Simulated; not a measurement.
# What r²SCAN and CCSD(T) cost for C3H7NOSi

C3H7NOSi (SMILES C[Si](C)(O)C#N) has 13 atoms, and is taken here as neutral and with spin multiplicity 1. A run at the CCSD(T)/def2-SVP level (123 basis functions) needed 40 s, on 2 threads of an AMD EPYC (Zen 3). Every run below took under a minute.

Neighbour distances include: Si–O 1.67 Å, Si–C 1.87 Å, C–N 1.16 Å, O–H 0.96 Å. Single points, run with an electronic-structure code. Hardware for each run: 2 threads of an AMD EPYC (Zen 3).

| Method | Basis | Energy (hartree) | Correlation energy (hartree) | Wall time | Notes |
| --- | --- | --- | --- | --- | --- |
| MP2 | def2-TZVPP (295 functions) | −537.17303 | −1.04917 | 21 s | 10 frozen orbitals |
| CCSD(T) | def2-SVP (123 functions) | −536.64389 | −0.92355 | 40 s | 10 frozen orbitals |

No ratio is drawn from the two times, since the runs differ in settings.

Another geometry was used too. Neighbour distances include: Si–O 1.63 Å, Si–C 1.87 to 1.90 Å, C–N 1.14 Å, O–H 0.95 Å. Single point, computed with an electronic-structure code. Settings: def2-SVP (123 functions); no search from other starts. r²SCAN-D4 took 4.8 s on 2 threads of an AMD EPYC (Zen 3). Result: energy −537.61451 hartree, HOMO–LUMO gap 6.83 eV.

The CCSD(T)/def2-SVP run was launched with `dft run input.yaml --threads 2 --pin off --max-ram 5220MiB --events-out events.jsonl --progress --plain --runs-dir runs`.

Times are wall-clock times, each measured once on a shared host, where other jobs can slow it. The times of the program are those of a development build of December 2026. Unless noted, its times include a search for a lower state from other starts. The results hold for the settings shown, and need not be converged.
